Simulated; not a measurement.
# What PBE and CCSD(T) cost for CH2FMg

CH2FMg has 5 atoms, and is taken here with a charge of −1 and with spin multiplicity 1. A run at the CCSD(T)/def2-TZVPPD level (146 basis functions) finished in 30 s, on 2 threads of an Arm Neoverse V1. Every run below took under a minute.

Neighbour distances: Mg–F 1.82 Å, Mg–C 2.01 Å, C–H 1.10 Å. Single points, run with an electronic-structure code. Settings: def2-TZVPPD (146 functions). Hardware for each run: 2 threads of an Arm Neoverse V1.
- PBE-D4: 1.6 s; energy −339.04563 hartree
- r²SCAN-D4: 2.8 s; energy −339.22045 hartree
- B3LYP-D4: 1.8 s; energy −339.34730 hartree
- PBE0-D4: 1.7 s; energy −339.05920 hartree, HOMO–LUMO gap 2.61 eV
- ωB97M-V: 6.5 s; energy −339.25202 hartree
- CCSD(T) (3 frozen orbitals): 30 s; energy −338.82353 hartree, correlation energy −0.70248 hartree

At the same numerical settings on the same kind of machine, r²SCAN-D4 took about 1.7 times as long as PBE-D4, ωB97M-V about 4.1 times and CCSD(T) about 18 times. The highest filled level lies above zero in at least one run, where the extra charge is then held only by the finite basis.

The CCSD(T) run was launched with `dft run in.yaml --threads 2 --pin off --events-out ev --progress --plain --max-ram 4352MiB`.

Each time is the wall time of a single run on a shared host, where other jobs can slow it. The times of the program are those of a development build of December 2026. Unless noted, its times include a search for a lower state from other starts. The results hold for the settings shown, and need not be converged.
